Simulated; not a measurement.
# The cost of calculations on Be32ZnTe32

The system is a supercell of composition Be32ZnTe32 with a charge of +2 per cell. A run at the HSE06 level (65 atoms, 1×1×1 shifted k mesh) took 23 s, on one NVIDIA GB200 GPU and 8 threads of an Arm Neoverse V2. Every run below took under a minute.

Cell: 65 atoms, edges of 11.209 Å, angles of 90°, 21.67 Å³ per atom. Single point with forces, populations and analysis of states, computed with an electronic-structure code. Settings: plane waves to 420 eV with PAW; a 1×1×1 shifted k mesh; no spin polarisation; symmetry off. HSE06 took 23 s on one NVIDIA GB200 GPU and 8 threads of an Arm Neoverse V2. Result: gap 1.87 eV, largest force 0.139 eV/Å.

Starting cell: 65 atoms, edges of 11.209 Å, angles of 90°, 21.67 Å³ per atom. Its atoms' positions may differ from those above. Relaxation of the atoms, run with an electronic-structure code. Further output: populations. Settings: plane waves to 420 eV with PAW; a 1×1×1 shifted k mesh; no spin polarisation; symmetry off. PBEsol took 4.4 s on one NVIDIA GB200 GPU and 8 threads of an Arm Neoverse V2. Result: gap 1.09 eV.

The HSE06 run was launched with `dft run in.yaml --threads 8 --pin off --max-ram 118750MiB --runs-dir r --events-out ev --progress --plain --backend cuda --devices 0, --max-vram 170GiB`.

Times are wall-clock times, each measured once on a host shared with other jobs, which makes it rough. Other jobs may have used the GPU too. The program was a development build of December 2026, and later builds may differ in speed. Gaps lie between the cell's highest filled and lowest empty level on the k mesh. The results hold for the settings shown, and need not be converged.
